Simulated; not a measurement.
# How long does r²SCAN take for ScZr3?

The system is a crystal of composition ScZr3. A relaxation of cell and atoms at the r²SCAN level (8 atoms, 9×9×8 k mesh) took 87 s, on 4 threads of an Arm Neoverse V1. Every run below took under five minutes.

Starting cell: 8 atoms, space group P6_3/mmc, edges of 6.520, 6.520 and 5.128 Å, angles of 90°, 90° and 120°, 23.60 Å³ per atom. Relaxations of cell and atoms, computed with an electronic-structure code. Settings: no spin polarisation.

| Method | Basis | k mesh | Relaxed volume (Å³/atom) | Gap (eV) | Wall time | Hardware |
| --- | --- | --- | --- | --- | --- | --- |
| PBE | PAW, 420 eV | 6×6×8 | 23.44 | none | 3.4 min | 1 thread, Intel Xeon at 2.5 GHz (Skylake/Cascade Lake) |
| r²SCAN | PAW, 500 eV | 9×9×8 | 23.56 | none | 87 s | 4 threads, Arm Neoverse V1 |

No cost ratio is given, since the runs differ in hardware and settings.

The r²SCAN run was launched with `dft run input.yaml --threads 4 --pin off --max-ram 8192MiB --backend cpu --events-out ev --progress --plain --runs-dir out`.

Times are wall-clock times, each measured once on a host shared with other jobs, which makes it rough. The times of the program are those of a development build of December 2026. Results belong to these settings; their convergence is not shown here.
